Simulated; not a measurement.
# Timings for CH7BClGeN: HF and PBE0

CH7BClGeN (SMILES CB(Cl)[NH][GeH3]) has 12 atoms, and is taken here as neutral and with spin multiplicity 1. A geometry optimisation at the PBE0-D4/def2-SVP level (127 basis functions) needed 77 s, on 2 threads of an Intel Xeon Platinum 8488C (Sapphire Rapids). Every run below took under five minutes.

Neighbour distances at the start include: Ge–N 1.81 Å, B–Cl 1.85 Å, B–N 1.52 Å, B–C 1.59 Å. Geometry optimisations, computed with an electronic-structure code. Settings: def2-SVP (127 functions).
- HF: 31 s on 2 threads of an AMD EPYC 9R45 (Zen 5); energy −2655.56001 hartree, dipole 2.46 D
- PBE0-D4: 77 s on 2 threads of an Intel Xeon Platinum 8488C (Sapphire Rapids); energy −2658.18011 hartree, dipole 2.27 D

No cost ratio is given, since the runs differ in hardware and settings.

The PBE0-D4 run was launched with `dft run input.yaml --threads 2 --pin off --max-ram 3072MiB --backend cpu --events-out ev --progress --plain --runs-dir out`.

Each time is the wall time of a single run on a host shared with other jobs, which makes it rough. The program was a development build of December 2026, and later builds may differ in speed. Unless noted, its times include a search for a lower state from other starts. The results hold for the settings shown, and need not be converged.
